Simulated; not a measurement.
# GeSbNHCl at 2 levels of theory: results, times and hardware

GeSbNHCl (SMILES [Cl][Ge]#[N+][SbH-]) has 5 atoms, and is taken here as neutral and with spin multiplicity 1. A run at the r²SCAN-D4/def2-SVP level (95 basis functions) finished in 3.9 s, on 1 thread of an AMD EPYC 7R43 (Zen 3). Every run below took under ten seconds.

Neighbour distances: Sb–N 1.84 Å, Ge–Cl 2.18 Å, Ge–N 1.77 Å, Sb–H 1.78 Å. Single points, computed with an electronic-structure code. Each run used 1 thread of an AMD EPYC 7R43 (Zen 3).
- r²SCAN-D4 (def2-SVP, 95 functions; no search from other starts; core potential): 3.9 s; energy −2832.38573 hartree, HOMO–LUMO gap 2.25 eV
- HF (STO-3G, 60 functions): 1.2 s; energy −8812.02004 hartree

No cost ratio is given, since the runs differ in settings.

The r²SCAN-D4/def2-SVP run was launched with `dft run input.yaml --threads 1 --pin off --max-ram 2610MiB --events-out events.jsonl --progress --plain --runs-dir runs`.

Each time is the wall time of a single run on a host shared with other jobs, which makes it rough. The program was a development build of December 2026, and later builds may differ in speed. Unless noted, its times include a search for a lower state from other starts. Results belong to these settings; their convergence is not shown here.
